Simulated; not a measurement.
# C4H2BrFO at 3 levels of theory: results, times and hardware

C4H2BrFO (SMILES Fc1occc1Br) has 9 atoms, and is taken here as neutral and with spin multiplicity 1. A run at the CCSD(T)/def2-SVP level (126 basis functions) needed 52 s, on 2 threads of an Intel Xeon at 2.7 GHz. Every run below took under a minute.

Neighbour distances include: C–Br 1.87 Å, C–F 1.31 Å, C–O 1.35 to 1.38 Å, C–C 1.37 to 1.44 Å. Single points, run with an electronic-structure code. Each one ran with 2 threads of an Intel Xeon at 2.7 GHz.

| Method | Basis | Energy (hartree) | Correlation energy (hartree) | Wall time | Notes |
| --- | --- | --- | --- | --- | --- |
| MP2 | def2-TZVPP (262 functions) | −2900.80410 | −1.37598 | 18 s | 15 frozen orbitals |
| CCSD(T) | def2-SVP (126 functions) | −2899.89443 | −1.16824 | 52 s | 15 frozen orbitals |

No cost ratio is given, since the runs differ in settings.

Another geometry was used too. Neighbour distances include: C–Br 1.87 Å, C–F 1.32 Å, C–O 1.33 to 1.35 Å, C–C 1.36 to 1.42 Å. Single point, run with an electronic-structure code. Settings: def2-SVP (126 functions); no search from other starts. r²SCAN-D4 took 3.6 s on 2 threads of an Intel Xeon at 2.7 GHz. Result: energy −2902.07682 hartree.

The CCSD(T)/def2-SVP run was launched with `dft run input.yaml --threads 2 --pin off --max-ram 4350MiB --events-out events.jsonl --progress --plain --runs-dir runs`.

Each time is the wall time of a single run on a host shared with other jobs, which makes it rough. The program was a development build of December 2026, and later builds may differ in speed. Unless noted, its times include a search for a lower state from other starts. The results hold for the settings shown, and need not be converged.
